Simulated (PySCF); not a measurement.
# C4H5N3: results and run times by method

C4H5N3 (SMILES C=Cc1cnn[nH]1) has 12 atoms, and is taken here as neutral and with spin multiplicity 1. An NMR calculation at the PBE0/pcSseg-1 level (144 basis functions) finished in 12 s in PySCF, on 1 thread of an Arm Neoverse V2.

Neighbour distances include: N–N 1.28 to 1.33 Å, C–N 1.34 to 1.36 Å, C–C 1.33 to 1.44 Å, N–H 1.01 Å. NMR calculations, run with PySCF 2.14.0 (with in-house routines). Settings: density fitting. Each run used 1 thread of an Arm Neoverse V2.

| Method | Basis | Mean C shielding (ppm) | Mean H shielding (ppm) | HOMO–LUMO gap (eV) | Wall time | Notes |
| --- | --- | --- | --- | --- | --- | --- |
| BLYP | STO-3G (40 functions) | 125.2 | 26.01 | 3.64 | 3.7 s |  |
| LC-ωPBE | pcSseg-1 (144 functions) | 54.1 | 24.14 | 10.39 | 18 s |  |
| PBE0 | pcSseg-1 (144 functions) | 55.1 | 24.17 | 5.69 | 12 s | also field gradients |

No ratio to BLYP/STO-3G is drawn for LC-ωPBE/pcSseg-1 or PBE0/pcSseg-1, since the runs differ in settings.

Each time is the wall time of a single run on a shared host, where other jobs can slow it. Results belong to these settings; their convergence is not shown here.
